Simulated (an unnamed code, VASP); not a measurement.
# NiSe2: results and run times by method

The system is a slab of composition NiSe2. A run at the HSE06 level (3 atoms, 6×6×1 k mesh) took 1.7 min in the unnamed code, on 4 threads of an Arm Neoverse V1.

Cell: 3 atoms, edges of 3.538, 3.538 and 30.122 Å, angles of 90°, 90° and 120°. Single points with forces and stress, run with the unnamed code. Settings: no spin polarisation.

| Method | Basis | k mesh | Gap (eV) | Largest force (eV/Å) | Wall time | Hardware | Notes |
| --- | --- | --- | --- | --- | --- | --- | --- |
| PBE | PAW, 420 eV | 6×6×1 | none | 0.222 | 2.5 s | 4 threads, Arm Neoverse V1 |  |
| r²SCAN | PAW, 500 eV | 12×12×1 | none | 0.001 | 18 s | 2 threads, AMD EPYC 7R13 (Zen 3) | also bands on a path |
| HSE06 | PAW, 420 eV | 6×6×1 | 0.35 | 0.416 | 1.7 min | 4 threads, Arm Neoverse V1 |  |
| PBE0 | PAW, 420 eV | 6×6×1 | 1.06 | 0.417 | 30 s | 1 × NVIDIA H100 + 2 threads, AMD EPYC 7R13 (Zen 3) | also bands on a path |

With matching settings and hardware, HSE06 took about 40 times as long as PBE. No ratio to PBE is drawn for r²SCAN or PBE0, since the runs differ in hardware and settings. HSE06 gives a gap of 0.35 eV where PBE gives none.

Another structure of this composition, at the start: 3 atoms, edges of 3.539, 3.539 and 29.683 Å, angles of 90°, 90° and 120°. Relaxations of the atoms and part of the cell, computed with the unnamed code. Settings: a 12×12×1 k mesh; no spin polarisation. Each one ran with one NVIDIA H100 GPU and 2 threads of an AMD EPYC 7R13 (Zen 3).

| Method | Basis | Gap (eV) | Wall time | Notes |
| --- | --- | --- | --- | --- |
| LDA | PAW, 420 eV | 0.09 | 5.0 s | also fields on a grid |
| r²SCAN | PAW, 500 eV | 0.25 | 8.7 s |  |

No cost ratio is given, since the runs differ in settings.

Cell: 3 atoms, edges of 3.538, 3.538 and 30.122 Å, angles of 90°, 90° and 120°. Single points with forces and stress, computed with VASP 6.6.1. Settings: a 6×6×1 k mesh; no spin polarisation.

| Method | Basis | Gap (eV) | Largest force (eV/Å) |
| --- | --- | --- | --- |
| PBE | PAW (Ni, Se), 520 eV | none | 0.227 |
| r²SCAN | PAW (Ni, Se), 580 eV | none | 0.074 |
| PBE0 | PAW (Ni, Se), 520 eV | none | 0.289 |

The starting cell is the same as just above. Relaxation of the atoms and part of the cell, run with the unnamed code. Settings: plane waves to 420 eV with PAW; a 6×6×1 k mesh; no spin polarisation. HSE06 took 2.8 min on one NVIDIA H100 GPU and 2 threads of an AMD EPYC 7R13 (Zen 3). Result: gap 0.40 eV.

The HSE06 (single point) run was launched with `dft run input.yaml --threads 4 --pin off --max-ram 4608MiB --backend cpu --events-out ev --progress --plain --runs-dir out`.

Times are wall-clock times, each measured once on a host shared with other jobs, which makes it rough. Other jobs may have used the GPU too. The times of the unnamed code are those of a development build of December 2026. Gaps lie between the cell's highest filled and lowest empty level on the k mesh. The results hold for the settings shown, and need not be converged.
